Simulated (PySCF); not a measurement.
# Timings for C5H16OSi3: mPW1PW91 and PBE0

C5H16OSi3 has 25 atoms, and is taken here as neutral and with spin multiplicity 1. An NMR calculation at the PBE0/pcSseg-1 level (254 basis functions) finished in 1.8 min in PySCF, on 1 thread of an Arm Neoverse N1. Every run below took under five minutes.

Neighbour distances include: Si–Si 2.63 Å, Si–O 1.65 to 1.67 Å, Si–C 1.87 to 1.90 Å, Si–H 1.49 to 1.50 Å. NMR calculations, computed with PySCF 2.14.0 (with in-house routines). Settings: pcSseg-1 (254 functions); density fitting. Each run used 1 thread of an Arm Neoverse N1.
- PBE0 (continuum solvent, chloroform): 1.8 min; mean C shielding 182.0 ppm, mean H shielding 30.01 ppm, HOMO–LUMO gap 8.11 eV
- mPW1PW91: 1.7 min; mean C shielding 180.7 ppm, mean H shielding 30.12 ppm, HOMO–LUMO gap 8.15 eV

No cost ratio is given, since the runs differ in settings.

Times are wall-clock times, each measured once on a shared host, where other jobs can slow it. The results hold for the settings shown, and need not be converged.
